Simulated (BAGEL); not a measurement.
# C2H6Si2 at 3 levels of theory: results, times and hardware

C2H6Si2 (SMILES C=C[Si][SiH3]) has 10 atoms, and is taken here as neutral and with spin multiplicity 1. A run at the B3LYP/cc-pVDZ level (94 basis functions) finished in 13 s in BAGEL, on 1 thread of an Arm Neoverse V1.

Neighbour distances include: Si–Si 2.28 Å, Si–C 1.86 Å, C–C 1.34 Å, Si–H 1.47 Å. Single points, run with BAGEL 1.2.2. Settings: cc-pVDZ (94 functions); density fitting with qzvpp-jkfit. Hardware for each run: 1 thread of an Arm Neoverse V1.

| Method | Energy (hartree) | HOMO–LUMO gap (eV) | Dipole (D) | Wall time |
| --- | --- | --- | --- | --- |
| HF | −656.98537 | 7.58 | 2.74 | 2.2 s |
| B3LYP | −658.72956 | 1.79 | 2.53 | 13 s |
| PBE0 | −658.34241 | 2.11 | 2.61 | 12 s |

No ratio to HF is drawn for B3LYP or PBE0, because of a very short run.

The B3LYP run was launched with `BAGEL_NUM_THREADS=1 BAGEL calc.json > calc.out`.

Each time is the wall time of a single run on a shared host, where other jobs can slow it. Results belong to these settings; their convergence is not shown here.
